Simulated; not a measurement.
Timings for RbGaI4: PBEsol and r²SCAN

The system is a crystal of composition RbGaI4. A relaxation of cell and atoms at the r²SCAN+rVV10 level (6 atoms, 4×4×4 k mesh) took 2.0 min, on 2 threads of an AMD EPYC 7R13 (Zen 3).

Starting cell: 6 atoms, space group I222, edges of 7.179 Å, angles of 100°, 123.2° and 106.1°, 45.28 Å³ per atom. Relaxation of cell and atoms, computed with an electronic-structure code. Settings: plane waves to 500 eV with PAW; a 4×4×4 k mesh; no spin polarisation. r²SCAN+rVV10 took 2.0 min on 2 threads of an AMD EPYC 7R13 (Zen 3). Result: relaxed volume 44.88 Å³/atom, gap 2.83 eV.

Starting cell: 12 atoms, space group P1, edges of 7.302, 7.232 and 14.637 Å, angles of 100.3°, 123.3° and 106.6°, 46.85 Å³ per atom. Relaxation of cell and atoms, run with an electronic-structure code. Settings: plane waves to 420 eV with PAW; a 4×4×4 k mesh; no spin polarisation. PBEsol took 45 s on one NVIDIA H100 GPU and 2 threads of an AMD EPYC 7R13 (Zen 3). Result: relaxed volume 45.27 Å³/atom, gap 2.44 eV.

The r²SCAN+rVV10 run was launched with:
    dft run input.yaml --threads 2 --pin off --max-ram 20275MiB --backend cpu --events-out ev --progress --plain --runs-dir out

Each time is the wall time of a single run on a host shared with other jobs, which makes it rough. Other jobs may have used the GPU too. The program was a development build of December 2026, and later builds may differ in speed. Gaps are read on the k mesh, which can miss the band edges. The results hold for the settings shown, and need not be converged.
